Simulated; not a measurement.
# The cost of calculations on BSi2H3S

BSi2H3S has 7 atoms, and is taken here as neutral and with spin multiplicity 1. A run at the CCSD(T)/def2-TZVPP level (199 basis functions) finished in 33 s, on 2 threads of an AMD EPYC 7B13 (Zen 3). Every run below took under a minute.

Neighbour distances include: Si–S 2.32 to 2.39 Å, Si–Si 2.34 Å, B–S 1.79 Å, B–Si 1.94 Å. Single points, run with an electronic-structure code. Settings: def2-TZVPP (199 functions). Each one ran with 2 threads of an AMD EPYC 7B13 (Zen 3).
- PBE-D4: 2.2 s; energy −1003.33576 hartree
- r²SCAN-D4: 4.2 s; energy −1003.73562 hartree
- B3LYP-D4: 3.1 s; energy −1003.90207 hartree
- PBE0-D4: 2.9 s; energy −1003.42125 hartree, HOMO–LUMO gap 4.24 eV
- ωB97M-V: 9.0 s; energy −1003.75264 hartree
- CCSD(T) (16 frozen orbitals): 33 s; energy −1002.38719 hartree, correlation energy −0.57981 hartree

On like hardware and at like settings, r²SCAN-D4 took about 1.9 times as long as PBE-D4, ωB97M-V about 4.2 times and CCSD(T) about 15 times.

The CCSD(T) run was launched with `dft run in.yaml --threads 2 --pin off --events-out ev --progress --plain --max-ram 4352MiB`.

Times are wall-clock times, each measured once on a host shared with other jobs, which makes it rough. The times of the program are those of a development build of December 2026. Unless noted, its times include a search for a lower state from other starts. The results hold for the settings shown, and need not be converged.
